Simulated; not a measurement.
# Si3Se2: results and run times by method

The system is a crystal of composition Si3Se2. A run at the r²SCAN level (5 atoms, 8×8×4 k mesh) finished in 56 s, on 1 thread of an Intel Xeon at 2.5 GHz (Skylake/Cascade Lake).

Cell: 5 atoms, space group P-4m2, edges of 3.747, 3.747 and 9.883 Å, angles of 90°, 27.75 Å³ per atom. Single points with forces and stress, computed with an electronic-structure code. Settings: an 8×8×4 k mesh; no spin polarisation. Each one ran with 1 thread of an Intel Xeon at 2.5 GHz (Skylake/Cascade Lake).
- PBE (plane waves to 420 eV with PAW; also bands on a path, DOS, Bader charges, populations and fields on a grid): 4.3 min; no gap, pressure 0.0 GPa, largest force 0.000 eV/Å
- r²SCAN (plane waves to 500 eV with PAW): 56 s; gap 0.40 eV, pressure −1.3 GPa, largest force 0.240 eV/Å

No cost ratio is given, since the runs differ in settings.

The r²SCAN run was launched with `dft run input.yaml --threads 1 --pin off --max-ram 2560MiB --backend cpu --events-out ev --progress --plain --runs-dir out`.

Times are wall-clock times, each measured once on a host shared with other jobs, which makes it rough. The program was a development build of December 2026, and later builds may differ in speed. Gaps are read on the k mesh, which can miss the band edges. Results belong to these settings; their convergence is not shown here.
